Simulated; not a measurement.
# SnH5O2F: results and run times by method

SnH5O2F has 9 atoms, and is taken here as neutral and with spin multiplicity 1. A run at the CCSD(T)/def2-TZVPP level (213 basis functions) finished in 2.4 min, on 4 threads of an Arm Neoverse V2.

Neighbour distances include: Sn–O 2.03 Å, O–O 1.44 Å, Sn–H 1.69 to 1.70 Å, F–H 0.95 Å. No bond of normal length joins SnH4O2 and HF, which come within 1.62 Å. The geometry need not be a minimum. Single points, computed with an electronic-structure code. Settings: core potential. Each run used 4 threads of an Arm Neoverse V2.

| Method | Basis | Energy (hartree) | Correlation energy (hartree) | HOMO–LUMO gap (eV) | Wall time | Notes |
| --- | --- | --- | --- | --- | --- | --- |
| LDA | def2-TZVPP (213 functions) | −465.53449 | – | – | 0.80 s |  |
| PBE-D4 | def2-TZVPP (213 functions) | −467.36291 | – | – | 1.4 s |  |
| B97M-V | def2-TZVPP (213 functions) | −467.53449 | – | – | 6.0 s |  |
| r²SCAN-D4 | def2-TZVPP (213 functions) | −467.57996 | – | – | 3.0 s |  |
| B3LYP-D4 | def2-TZVPP (213 functions) | −467.70349 | – | – | 2.1 s |  |
| PBE0-D4 | def2-TZVPP (213 functions) | −467.36411 | – | 7.02 | 2.7 s |  |
| ωB97M-V | def2-TZVPP (213 functions) | −467.48394 | – | – | 7.0 s |  |
| PBE-QIDH | def2-TZVPP (213 functions) | −467.12993 | – | – | 4.9 s | 7 frozen orbitals |
| MP2 | def2-QZVPP (403 functions) | −466.81378 | −1.37514 | – | 18 s | 7 frozen orbitals |
| RPA@PBE | def2-TZVPP (213 functions) | −467.02049 | −1.65964 | – | 4.9 s | 7 frozen orbitals |
| CCSD(T) | def2-TZVPP (213 functions) | −466.57164 | −1.14677 | – | 2.4 min | 7 frozen orbitals |

At the same numerical settings on the same kind of machine, PBE-QIDH/def2-TZVPP took about 3.6 times as long as PBE-D4/def2-TZVPP, RPA@PBE/def2-TZVPP about 3.6 times and CCSD(T)/def2-TZVPP about 100 times. No ratio to PBE-D4/def2-TZVPP is drawn for MP2/def2-QZVPP, since the runs differ in settings.

The CCSD(T)/def2-TZVPP run was launched with `dft run in.yaml --threads 4 --pin off --events-out ev --progress --plain --max-ram 9574MiB`.

Times are wall-clock times, each measured once on a host shared with other jobs, which makes it rough. The program was a development build of December 2026, and later builds may differ in speed. Unless noted, its times include a search for a lower state from other starts. Results belong to these settings; their convergence is not shown here.
